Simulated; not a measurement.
# How long does CCSD(T) take for SiNHOF?

SiNHOF has 5 atoms, and is taken here with a charge of +1 and with spin multiplicity 1. A run at the CCSD(T)/def2-TZVPP level (149 basis functions) needed 98 s, on 1 thread of an AMD EPYC (Zen 3).

Neighbour distances: Si–F 1.61 Å, Si–O 2.20 Å, N–O 1.23 Å, N–H 1.07 Å. Single points, computed with an electronic-structure code. Hardware for each run: 1 thread of an AMD EPYC (Zen 3).

| Method | Basis | Energy (hartree) | Correlation energy (hartree) | HOMO–LUMO gap (eV) | Wall time | Notes |
| --- | --- | --- | --- | --- | --- | --- |
| PBE0 | def2-TZVPD (169 functions) | −519.30019 | – | 4.40 | 17 s | also forces |
| CCSD(T) | def2-TZVPP (149 functions) | −518.84447 | −0.80938 | – | 98 s | 8 frozen orbitals |

No ratio is drawn from the two times, since the runs differ in settings. A busy host probably lengthened the run of PBE0/def2-TZVPD.

Another geometry was used too. Neighbour distances: Si–F 1.57 Å, Si–O 1.63 Å, N–O 1.24 Å, N–H 1.04 Å. Single point, computed with an electronic-structure code. Settings: def2-SVP (65 functions); no search from other starts. r²SCAN-D4 took 4.2 s on 1 thread of an AMD EPYC (Zen 3). Result: energy −519.10911 hartree.

A busy host probably lengthened the run of r²SCAN-D4.

The CCSD(T)/def2-TZVPP run was launched with `dft run input.yaml --threads 1 --pin off --max-ram 2610MiB --events-out events.jsonl --progress --plain --runs-dir runs`.

Times are wall-clock times, each measured once on a host shared with other jobs, which makes it rough. The times of the program are those of a development build of December 2026. Unless noted, its times include a search for a lower state from other starts. Results belong to these settings; their convergence is not shown here.
